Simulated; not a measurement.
# The cost of calculations on C2H7BFGa

C2H7BFGa (SMILES B[CH]1[F+][GaH-]1[CH3]) has 12 atoms, and is taken here as neutral and with spin multiplicity 1. A run at the r²SCAN-D4/def2-SVP level (123 basis functions) took 1.6 s, on 2 threads of an Intel Xeon 6975P-C (Granite Rapids). Every run below took under ten seconds.

Neighbour distances include: Ga–F 2.16 Å, Ga–C 2.03 to 2.08 Å, C–F 1.50 Å, B–C 1.50 Å. Single points, computed with an electronic-structure code. Hardware for each run: 2 threads of an Intel Xeon 6975P-C (Granite Rapids).

| Method | Basis | Energy (hartree) | HOMO–LUMO gap (eV) | Wall time | Notes |
| --- | --- | --- | --- | --- | --- |
| r²SCAN-D4 | def2-SVP (123 functions) | −2129.40309 | 4.93 | 1.6 s | no search from other starts |
| HF | STO-3G (45 functions) | −2102.13948 | – | 0.28 s |  |

No cost ratio is given, since the runs differ in settings.

The r²SCAN-D4/def2-SVP run was launched with `dft run input.yaml --threads 2 --pin off --max-ram 5220MiB --events-out events.jsonl --progress --plain --runs-dir runs`.

Times are wall-clock times, each measured once on a shared host, where other jobs can slow it. The program was a development build of December 2026, and later builds may differ in speed. Unless noted, its times include a search for a lower state from other starts. Results belong to these settings; their convergence is not shown here.
